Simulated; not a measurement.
# BaCa2I6 at 2 levels of theory: results, times and hardware

The system is a crystal of composition BaCa2I6. A relaxation of cell and atoms at the r²SCAN+rVV10 level (9 atoms, 4×4×2 k mesh) finished in 83 s, on 4 threads of an Arm Neoverse V2. Every run below took under five minutes.

Starting cell: 9 atoms, space group P4/mmm, edges of 5.971, 5.971 and 12.163 Å, angles of 90°, 48.18 Å³ per atom. Relaxation of cell and atoms, run with an electronic-structure code. Further output: fields on a grid. Settings: plane waves to 500 eV with PAW; a 4×4×2 k mesh; no spin polarisation. r²SCAN+rVV10 took 83 s on 4 threads of an Arm Neoverse V2. Result: relaxed volume 49.33 Å³/atom, gap 3.50 eV.

Starting cell: 9 atoms, space group P4/mmm, edges of 5.848, 5.848 and 12.503 Å, angles of 90°, 47.50 Å³ per atom. Relaxation of cell and atoms, run with an electronic-structure code. Settings: plane waves to 420 eV with PAW; a 4×4×2 k mesh; no spin polarisation. PBEsol took 37 s on 4 threads of an Arm Neoverse V2. Result: relaxed volume 48.18 Å³/atom, gap 2.95 eV.

The r²SCAN+rVV10 run was launched with `dft run input.yaml --threads 4 --pin off --max-ram 4608MiB --backend cpu --events-out ev --progress --plain --runs-dir out`.

Each time is the wall time of a single run on a shared host, where other jobs can slow it. The times of the program are those of a development build of December 2026. Gaps are read on the k mesh, which can miss the band edges. The results hold for the settings shown, and need not be converged.
